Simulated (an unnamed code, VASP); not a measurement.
# What PBE and r²SCAN cost for ZrGeSb

The system is a crystal of composition ZrGeSb. A run at the r²SCAN level (6 atoms, 8×8×4 k mesh) needed 9.8 min in VASP, with 1 MPI rank on an AMD EPYC (Zen 5).

Cell: 6 atoms, space group P4/nmm, edges of 3.822, 3.822 and 8.715 Å, angles of 90°, 21.21 Å³ per atom. Single points with forces and stress, computed with VASP 6.6.1. Settings: no spin polarisation.
- PBE (plane waves to 520 eV with PAW (Ge_d, Sb, Zr_sv); 7×7×3 mesh): 2.9 min with 1 MPI rank on an AMD EPYC 7R13 (Zen 3); no gap, pressure 0.9 GPa, largest force 0.037 eV/Å
- PBEsol (plane waves to 500 eV with PAW (Ge_d, Sb, Zr_sv); 12×12×6 mesh): 14 min with 1 MPI rank on an Intel Xeon Platinum 8259CL (Cascade Lake); no gap, pressure −3.1 GPa, largest force 0.036 eV/Å
- r²SCAN (plane waves to 520 eV with PAW (Ge_d, Sb, Zr_sv); 8×8×4 mesh): 9.8 min with 1 MPI rank on an AMD EPYC (Zen 5); no gap, pressure −0.1 GPa, largest force 0.039 eV/Å

No ratio to PBE is drawn for r²SCAN, since the runs differ in hardware and settings. The time of r²SCAN includes a first step with PBE, which took 2.3 min.

Starting cell: 6 atoms, space group P4/nmm, edges of 3.791, 3.791 and 8.438 Å, angles of 90°, 20.21 Å³ per atom. Relaxation of cell and atoms, run with the unnamed code. Settings: plane waves to 500 eV with PAW; a 10×10×4 k mesh; no spin polarisation; r²SCAN. Result: relaxed volume 21.18 Å³/atom, no gap.

Each step of the r²SCAN (VASP) run was launched with `mpirun -np 1 vasp_std > vasp.out`.

Each time is the wall time of a single run on a host shared with other jobs, which makes it rough. The results hold for the settings shown, and need not be converged.
